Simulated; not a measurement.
# How long does r²SCAN take for Zr32CuO64?

The system is a supercell of composition Zr32CuO64. A run at the r²SCAN level (97 atoms, 1×1×1 k mesh) needed 50 s, on 8 threads of an Intel Xeon Platinum 8259CL (Cascade Lake).

Cell: 97 atoms, edges of 10.241, 10.241 and 10.568 Å, angles of 90°, 11.43 Å³ per atom. Single points with forces, run with an electronic-structure code. Settings: a 1×1×1 k mesh; spin-polarised; total moment held. Each run used 8 threads of an Intel Xeon Platinum 8259CL (Cascade Lake).
- PBE (plane waves to 420 eV with PAW (an earlier set); started from an earlier run): 9.5 s; gap 0.07 eV, largest force 0.015 eV/Å, net moment 1.00 μB
- r²SCAN (plane waves to 500 eV with PAW (an earlier set)): 50 s; gap 0.10 eV, largest force 0.146 eV/Å, net moment 1.00 μB

No ratio is drawn from the two times, since the runs differ in settings.

The r²SCAN run was launched with `dft run input.yaml --threads 8 --pin off --max-ram 19783MiB --backend cpu --events-out ev --progress --plain --runs-dir out`.

Each time is the wall time of a single run on a shared host, where other jobs can slow it. The times of the program are those of a development build of December 2026. With spin, its times can include a search for a lower state. Gaps lie between the cell's highest filled and lowest empty level on the k mesh. The results hold for the settings shown, and need not be converged.
